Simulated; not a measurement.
# Timings for C4H9AlO: r²SCAN, CCSD(T) and more

C4H9AlO has 15 atoms, and is taken here as neutral and with spin multiplicity 1. A run at the CCSD(T)/def2-SVP level (133 basis functions) took 30 s, on 2 threads of an Arm Neoverse V2. Every run below took under a minute.

Neighbour distances include: Al–O 1.72 Å, Al–C 1.95 Å, C–O 1.34 Å, C–C 1.34 to 1.53 Å. Single points, computed with an electronic-structure code. Hardware for each run: 2 threads of an Arm Neoverse V2.

| Method | Basis | Energy (hartree) | Correlation energy (hartree) | Wall time | Notes |
| --- | --- | --- | --- | --- | --- |
| MP2 | def2-TZVPP (323 functions) | −474.60404 | −0.98812 | 12 s | 10 frozen orbitals |
| CCSD(T) | def2-SVP (133 functions) | −474.15613 | −0.88978 | 30 s | 10 frozen orbitals |

No ratio is drawn from the two times, since the runs differ in settings.

Another geometry was used too. Neighbour distances include: Al–O 1.66 Å, Al–C 2.01 Å, C–O 1.35 Å, C–C 1.32 to 1.54 Å. Single point, computed with an electronic-structure code. Settings: def2-SVP (133 functions); no search from other starts. r²SCAN-D4 took 3.0 s on 2 threads of an Arm Neoverse V2. Result: energy −475.09164 hartree, HOMO–LUMO gap 4.60 eV.

The CCSD(T)/def2-SVP run was launched with `dft run input.yaml --threads 2 --pin off --max-ram 5220MiB --events-out events.jsonl --progress --plain --runs-dir runs`.

Each time is the wall time of a single run on a host shared with other jobs, which makes it rough. The program was a development build of December 2026, and later builds may differ in speed. Unless noted, its times include a search for a lower state from other starts. The results hold for the settings shown, and need not be converged.
